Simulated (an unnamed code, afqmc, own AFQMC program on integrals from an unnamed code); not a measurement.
Timings for GaBPH: PBE, CCSD(T) and more

GaBPH has 4 atoms, and is taken here as neutral and with spin multiplicity 1. A run at the CCSD(T)/def2-QZVPP level (246 basis functions) finished in 4.2 min in the unnamed code, on 1 thread of an Intel Xeon 6975P-C (Granite Rapids).

Neighbour distances: Ga–B 2.23 Å, B–P 1.71 Å, P–H 1.54 Å, B–H 1.42 Å. Single points, run with the unnamed code.

Method         Basis                       Energy (hartree)  Correlation energy (hartree)  Wall time  Hardware                                       Notes
PBE            cc-pVDZ (64 functions)      −2291.06512       –                             2.4 s      1 thread, Arm Neoverse V1                      unrestricted
revPBE         cc-pVDZ (64 functions)      −2291.34884       –                             2.6 s      1 thread, Arm Neoverse V1                      unrestricted
r²SCAN         cc-pVDZ (64 functions)      −2291.49090       –                             8.5 s      1 thread, Arm Neoverse V1                      unrestricted
HF             cc-pVDZ (64 functions)      −2289.14936       –                             6.5 s      1 thread, Arm Neoverse V1                      unrestricted
HSE06          cc-pVDZ (64 functions)      −2291.12515       –                             4.3 s      1 thread, Arm Neoverse V1                      unrestricted
PBE0           cc-pVDZ (64 functions)      −2291.13418       –                             3.8 s      1 thread, Arm Neoverse V1                      unrestricted
ωB97M-V        cc-pVDZ (64 functions)      −2291.42143       –                             18 s       1 thread, Arm Neoverse V1                      unrestricted
B2PLYP         cc-pVDZ (64 functions)      −2290.97547       –                             7.5 s      1 thread, Arm Neoverse V1                      20 frozen orbitals; unrestricted
MP2            6-31G (53 functions)        −2288.92969       −0.14802                      3.1 s      1 thread, Arm Neoverse V1                      20 frozen orbitals; unrestricted
RPA@PBE        cc-pVDZ (64 functions)      −2289.54917       −0.43364                      4.1 s      1 thread, Arm Neoverse V1                      20 frozen orbitals; unrestricted
MRCISD+Q(8,8)  cc-pVDZ (64 functions)      −2289.43738       –                             22 s       1 thread, Arm Neoverse V1                      frozen core
CCSD(T)        cc-pVDZ (64 functions)      −2289.43750       −0.28815                      2.0 s      1 thread, Arm Neoverse V1                      20 frozen orbitals
CCSD(T)        def2-QZVPP (246 functions)  −2289.60432       −0.35882                      4.2 min    1 thread, Intel Xeon 6975P-C (Granite Rapids)  20 frozen orbitals
CCSDT(Q)       cc-pVDZ (64 functions)      −2289.43963       −0.29027                      30 s       1 thread, Arm Neoverse V1                      20 frozen orbitals

At the same numerical settings on the same kind of machine, CCSD(T)/cc-pVDZ took about 0.09 times as long as MRCISD+Q(8,8)/cc-pVDZ, and CCSDT(Q)/cc-pVDZ about 1.3 times. A ratio under one can come from fewer iterations or a quieter host. No ratio to MRCISD+Q(8,8)/cc-pVDZ is drawn for CCSD(T)/def2-QZVPP, since the runs differ in hardware and settings. CCSDT(Q)/cc-pVDZ lies 2.13 millihartree below CCSD(T)/cc-pVDZ.

The geometry is the same as above. Single point, computed with afqmc (an in-house AFQMC program). Settings: cc-pVDZ (64 functions); unrestricted; 12 correlated electrons; integrals made beforehand. AFQMC/HF (phaseless, with the HF trial state; statistical error 2.07 millihartree) result: energy −2289.43782 hartree.

The CCSD(T)/def2-QZVPP run was launched with:
    dft run in.yaml --threads 1 --pin off --events-out ev --progress --plain --max-ram 1843MiB

Times are wall-clock times, each measured once on a shared host, where other jobs can slow it. The times of the unnamed code are those of a development build of December 2026. Unless noted, its times include a search for a lower state from other starts. The results hold for the settings shown, and need not be converged.
